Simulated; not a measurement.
Si2HO2ClF: results and run times by method

Si2HO2ClF (SMILES [O][SiH](F)[Si](=O)Cl) has 7 atoms, and is taken here as neutral and with spin multiplicity 2. A run at the r²SCAN-D4/def2-SVP level (101 basis functions) took 2.8 s, on 2 threads of an Intel Xeon Platinum 8488C (Sapphire Rapids). Every run below took under ten seconds.

Neighbour distances include: Si–Cl 1.97 Å, Si–Si 2.40 Å, Si–F 1.62 Å, Si–O 1.50 to 1.52 Å. Single points, computed with an electronic-structure code. Settings: unrestricted. Hardware for each run: 2 threads of an Intel Xeon Platinum 8488C (Sapphire Rapids).

Method     Basis                     Energy (hartree)  Wall time  Notes
r²SCAN-D4  def2-SVP (101 functions)  −1289.42696       2.8 s      no search from other starts
HF         STO-3G (43 functions)     −1272.05017       3.0 s

No cost ratio is given, since the runs differ in settings. ⟨S²⟩ of the unrestricted determinant reaches 1.30, against 0.75 for a pure spin state.

The r²SCAN-D4/def2-SVP run was launched with:
    dft run input.yaml --threads 2 --pin off --max-ram 4350MiB --events-out events.jsonl --progress --plain --runs-dir runs

Times are wall-clock times, each measured once on a shared host, where other jobs can slow it. The program was a development build of December 2026, and later builds may differ in speed. Unless noted, its times include a search for a lower state from other starts. The results hold for the settings shown, and need not be converged.
